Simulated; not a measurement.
# AlCl at 2 levels of theory: results, times and hardware

The system is a crystal of composition AlCl. A run at the r²SCAN level (4 atoms, 12×12×12 k mesh) needed 31 s, on 1 thread of an Intel Xeon Platinum 8259CL (Cascade Lake).

Cell: 4 atoms, space group R-3m, edges of 9.040 Å, angles of 22.3°, 23.30 Å³ per atom. Single points with forces and stress, run with an electronic-structure code. Settings: a 12×12×12 k mesh; no spin polarisation. Each run used 1 thread of an Intel Xeon Platinum 8259CL (Cascade Lake).
- PBE (plane waves to 420 eV with PAW; also bands on a path, DOS, Bader charges, populations and fields on a grid): 1.9 min; no gap, pressure 0.0 GPa, largest force 0.003 eV/Å
- r²SCAN (plane waves to 500 eV with PAW): 31 s; no gap, pressure −1.6 GPa, largest force 0.148 eV/Å

No ratio is drawn from the two times, since the runs differ in settings.

The r²SCAN run was launched with `dft run input.yaml --threads 1 --pin off --max-ram 2560MiB --backend cpu --events-out ev --progress --plain --runs-dir out`.

Times are wall-clock times, each measured once on a shared host, where other jobs can slow it. The program was a development build of December 2026, and later builds may differ in speed. Results belong to these settings; their convergence is not shown here.
